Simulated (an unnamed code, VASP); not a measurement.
ZrAg2 at 2 levels of theory: results, times and hardware

The system is a crystal of composition ZrAg2. A relaxation of cell and atoms at the r²SCAN+rVV10 level (3 atoms, 6×6×6 k mesh) took 6.2 min in VASP, with 1 MPI rank on an Intel Xeon Platinum 8481C (Sapphire Rapids).

Starting cell: 3 atoms, space group Fm-3m, edges of 4.548 Å, angles of 60°, 22.17 Å³ per atom. Relaxation of cell and atoms, run with VASP 6.6.1. Settings: plane waves to 550 eV with PAW (Ag, Zr_sv); a 6×6×6 k mesh; no spin polarisation. r²SCAN+rVV10 took 6.2 min with 1 MPI rank on an Intel Xeon Platinum 8481C (Sapphire Rapids). Result: relaxed volume 22.53 Å³/atom, no gap.

The time of r²SCAN+rVV10 includes a first relaxation with PBE, which took 66 s.

Starting cell: 6 atoms, space group P1, edges of 9.044, 4.581 and 4.559 Å, angles of 59.5°, 60.4° and 59°, 22.08 Å³ per atom. Relaxation of cell and atoms, run with the unnamed code. Settings: plane waves to 420 eV with PAW; a 6×6×6 k mesh; no spin polarisation; PBEsol. Result: relaxed volume 18.09 Å³/atom, no gap.

Each step of the r²SCAN+rVV10 run was launched with:
    mpirun -np 1 vasp_std > vasp.out

Each time is the wall time of a single run on a shared host, where other jobs can slow it. The unnamed code was a development build of December 2026. Results belong to these settings; their convergence is not shown here.
